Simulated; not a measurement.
# The cost of calculations on C2H3ISi

C2H3ISi (SMILES IC1=C[SiH2]1) has 7 atoms, and is taken here as neutral and with spin multiplicity 1. A run at the CCSD(T)/def2-TZVPP level (196 basis functions) needed 1.8 min, on 2 threads of an Arm Neoverse V1.

Neighbour distances include: C–I 2.06 Å, Si–C 1.81 to 1.82 Å, C–C 1.33 Å, Si–H 1.48 Å. Single points, run with an electronic-structure code. Settings: core potential. Each one ran with 2 threads of an Arm Neoverse V1.

| Method | Basis | Energy (hartree) | Correlation energy (hartree) | HOMO–LUMO gap (eV) | Dipole (D) | Wall time | Notes |
| --- | --- | --- | --- | --- | --- | --- | --- |
| LDA | def2-TZVPP (196 functions) | −662.88120 | – | 4.09 | – | 1.5 s |  |
| revPBE-D4 | def2-TZVPP (196 functions) | −665.16204 | – | 4.14 | – | 2.5 s |  |
| B97M-V | def2-TZVPP (196 functions) | −665.09775 | – | 4.60 | – | 11 s |  |
| r²SCAN-D4 | def2-TZVPP (196 functions) | −665.22473 | – | 4.55 | 1.27 | 6.5 s | also forces |
| HSE06-D4 | def2-TZVPP (196 functions) | −664.96841 | – | 5.30 | – | 3.9 s |  |
| PBE0-D4 | def2-TZVPP (196 functions) | −664.98119 | – | 6.06 | – | 3.3 s |  |
| r²SCANh-D4 | def2-TZVPP (196 functions) | −665.20837 | – | 5.26 | – | 6.0 s |  |
| PBE-QIDH | def2-TZVPP (196 functions) | −664.72208 | – | – | – | 7.0 s | 11 frozen orbitals |
| MP2 | def2-QZVPP (356 functions) | −664.17537 | −1.12601 | – | – | 19 s | 11 frozen orbitals |
| RPA@PBE | def2-TZVPP (196 functions) | −664.32679 | −1.33788 | – | – | 8.5 s | 11 frozen orbitals |
| CCSD(T) | def2-TZVPP (196 functions) | −663.98948 | −0.95372 | – | – | 1.8 min | 11 frozen orbitals |

With matching settings and hardware, PBE-QIDH/def2-TZVPP took about 4.7 times as long as LDA/def2-TZVPP, RPA@PBE/def2-TZVPP about 5.7 times and CCSD(T)/def2-TZVPP about 73 times. No ratio to LDA/def2-TZVPP is drawn for r²SCAN-D4/def2-TZVPP or MP2/def2-QZVPP, since the runs differ in settings.

The CCSD(T)/def2-TZVPP run was launched with `dft run in.yaml --threads 2 --pin off --events-out ev --progress --plain --max-ram 4352MiB`.

Each time is the wall time of a single run on a shared host, where other jobs can slow it. The times of the program are those of a development build of December 2026. Unless noted, its times include a search for a lower state from other starts. The results hold for the settings shown, and need not be converged.
